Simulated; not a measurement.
# The cost of calculations on C7H11ClO2Ti

C7H11ClO2Ti has 22 atoms, and is taken here with a charge of +1 and with spin multiplicity 2. A run at the HSE06/6-31G level (143 basis functions) finished in 2.9 min, on 4 threads of an AMD EPYC 7R13 (Zen 3). Every run below took under five minutes.

Neighbour distances include: Ti–Cl 2.26 Å, Ti–O 1.79 to 1.83 Å, Ti–C 2.35 to 2.40 Å, C–C 1.40 to 1.52 Å. Single points with forces, computed with an electronic-structure code. Settings: unrestricted.

| Method | Basis | Energy (hartree) | Wall time | Hardware |
| --- | --- | --- | --- | --- |
| revPBE | cc-pVTZ-DK (526 functions) | −1739.27285 | 68 s | 1 × NVIDIA H100 + 4 threads, AMD EPYC 7R13 (Zen 3) |
| HSE06 | 6-31G (143 functions) | −1732.28495 | 2.9 min | 4 threads, AMD EPYC 7R13 (Zen 3) |

No ratio is drawn from the two times, since the runs differ in hardware and settings. A busy host probably lengthened the runs of revPBE/cc-pVTZ-DK and HSE06/6-31G.

The HSE06/6-31G run was launched with `dft run in.yaml --threads 4 --pin off --events-out ev --progress --plain --max-ram 66560MiB --backend cpu`.

Times are wall-clock times, each measured once on a shared host, where other jobs can slow it. Other jobs may have used the GPU too. The times of the program are those of a development build of December 2026. Unless noted, its times include a search for a lower state from other starts. Results belong to these settings; their convergence is not shown here.
